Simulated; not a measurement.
# CH7BO2Si at 8 levels of theory: results, times and hardware

CH7BO2Si (SMILES CO[SiH2]BO) has 12 atoms, and is taken here as neutral and with spin multiplicity 1. A run at the CCSD(T)/def2-TZVPP level (264 basis functions) took 3.2 min, on 4 threads of an Arm Neoverse V1. Every run below took under five minutes.

Neighbour distances include: Si–O 1.66 Å, B–Si 2.03 Å, C–O 1.41 Å, B–O 1.35 Å. Single points, run with an electronic-structure code. Each run used 4 threads of an Arm Neoverse V1.

| Method | Basis | Energy (hartree) | Correlation energy (hartree) | HOMO–LUMO gap (eV) | Dipole (D) | Wall time | Notes |
| --- | --- | --- | --- | --- | --- | --- | --- |
| PBE-D4 | def2-TZVPP (264 functions) | −506.85884 | – | 4.51 | 2.01 | 2.6 s | also forces |
| r²SCAN-D4 | def2-TZVPP (264 functions) | −507.12396 | – | 5.04 | 2.06 | 4.8 s | also forces |
| B3LYP-D4 | def2-TZVPP (264 functions) | −507.31542 | – | 6.38 | 2.09 | 4.6 s | also forces |
| PBE0-D4 | def2-TZVPP (264 functions) | −506.90189 | – | 6.76 | – | 3.1 s |  |
| ωB97X-V | def2-TZVPP (264 functions) | −507.15520 | – | 11.35 | – | 8.0 s |  |
| B2PLYP | def2-TZVPP (264 functions) | −506.98554 | – | – | – | 5.5 s | 9 frozen orbitals |
| MP2 | def2-QZVPP (508 functions) | −506.41575 | −0.94052 | – | – | 24 s | 9 frozen orbitals |
| CCSD(T) | def2-TZVPP (264 functions) | −506.40827 | −0.95276 | – | – | 3.2 min | 9 frozen orbitals |

At the same numerical settings on the same kind of machine, r²SCAN-D4/def2-TZVPP took about 1.9 times as long as PBE-D4/def2-TZVPP, and B3LYP-D4/def2-TZVPP about 1.8 times. No ratio to PBE-D4/def2-TZVPP is drawn for the other higher levels, since the runs differ in settings.

The CCSD(T)/def2-TZVPP run was launched with `dft run in.yaml --threads 4 --pin off --events-out ev --progress --plain --max-ram 10444MiB`.

Times are wall-clock times, each measured once on a shared host, where other jobs can slow it. The times of the program are those of a development build of December 2026. Unless noted, its times include a search for a lower state from other starts. The results hold for the settings shown, and need not be converged.
